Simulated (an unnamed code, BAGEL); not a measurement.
# C2H3F2N at 2 levels of theory: results, times and hardware

C2H3F2N has 8 atoms, and is taken here with a charge of +1 and with spin multiplicity 2. A run at the revPBE0/cc-pVTZ-DK level (192 basis functions) finished in 5.0 s in the unnamed code, on 2 threads of an Arm Neoverse V2. Every run below took under ten seconds.

Neighbour distances include: C–F 1.36 Å, C–N 1.26 Å, C–C 1.50 Å, N–H 1.02 Å. Single point, run with the unnamed code. Settings: cc-pVTZ-DK (192 functions); unrestricted; density fitting. revPBE0 took 5.0 s on 2 threads of an Arm Neoverse V2. Result: energy −332.22932 hartree.

Neighbour distances include: C–F 1.36 Å, C–N 1.26 Å, C–C 1.50 Å, N–H 1.02 Å. Single point, computed with BAGEL 1.2.2. Settings: def2-SVP (85 functions); restricted open-shell; density fitting with qzvpp-jkfit. HF took 2.7 s on 1 thread of an Arm Neoverse V1. Result: energy −330.14849 hartree.

The revPBE0/cc-pVTZ-DK run was launched with `dft run in.yaml --threads 2 --pin off --events-out ev --progress --plain --max-ram 4352MiB`.

Each time is the wall time of a single run on a host shared with other jobs, which makes it rough. The times of the unnamed code are those of a development build of December 2026. Unless noted, its times include a search for a lower state from other starts. Results belong to these settings; their convergence is not shown here.
